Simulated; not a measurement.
# How long does CCSD(T) take for C4H7NSeSi?

C4H7NSeSi (SMILES N[SiH2]c1cc[se]c1) has 14 atoms, and is taken here as neutral and with spin multiplicity 1. A run at the CCSD(T)/def2-SVP level (155 basis functions) took 50 s, on 4 threads of an Arm Neoverse V1.

Neighbour distances include: C–Se 1.87 Å, Si–N 1.74 Å, Si–C 1.87 Å, C–C 1.37 to 1.44 Å. Single points, run with an electronic-structure code. Each run used 4 threads of an Arm Neoverse V1.
- MP2 (def2-TZVPP, 343 functions; 19 frozen orbitals): 14 s; energy −2900.12139 hartree, correlation energy −1.24941 hartree
- CCSD(T) (def2-SVP, 155 functions; 19 frozen orbitals): 50 s; energy −2899.34607 hartree, correlation energy −1.11645 hartree

No cost ratio is given, since the runs differ in settings.

Another geometry was used too. Neighbour distances include: C–Se 1.86 Å, Si–N 1.73 Å, Si–C 1.89 Å, C–C 1.35 to 1.42 Å. Single point, computed with an electronic-structure code. Settings: def2-SVP (155 functions); no search from other starts. r²SCAN-D4 took 2.8 s on 4 threads of an Arm Neoverse V1. Result: energy −2901.75121 hartree.

The CCSD(T)/def2-SVP run was launched with `dft run input.yaml --threads 4 --pin off --max-ram 7830MiB --events-out events.jsonl --progress --plain --runs-dir runs`.

Times are wall-clock times, each measured once on a host shared with other jobs, which makes it rough. The program was a development build of December 2026, and later builds may differ in speed. Unless noted, its times include a search for a lower state from other starts. The results hold for the settings shown, and need not be converged.
